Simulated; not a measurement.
System: the Pu¹⁵⁺ ion, configuration [Xe] 4f14 5d10 6s1 (high spin). Theory: scalar-relativistic Kohn-Sham, LB94 model potential, spin-polarised, spherical densities, finite nucleus (computed with the in-house radial solver).

```
Z 94
configuration [Xe] 4f14 5d10 6s1 6p0 7s0 5f0 6d0
relativity scalar-relativistic
functional lda,pw
spin polarised
nucleus finite rms 5.8948 fm
c 137.035999084
```

The run was one of a batch (task.json lists them), launched with:
```bash
python run_ks.py task.json out
```

Wanted: the reduced density gradient s and the kinetic indicator α = (τ − τW)/τunif, the ingredients of GGAs and meta-GGAs.

s starts near 1.31 at the inner end, has maxima between the shells at r = 0.012 bohr (0.75), 0.055 bohr (0.47), 0.17 bohr (0.45) and 0.44 bohr (0.56), and grows in the tail, to 4.9 at 1.8 bohr. α peaks at r = 0.018 bohr (1.4), 0.072 bohr (1.4), 0.19 bohr (1.5) and 0.52 bohr (1.5), where shells overlap, and is small where one s orbital dominates.

[The picture that belongs here is missing.]

Timing: the run behind this took 12 s of wall time on one thread (processor not recorded).
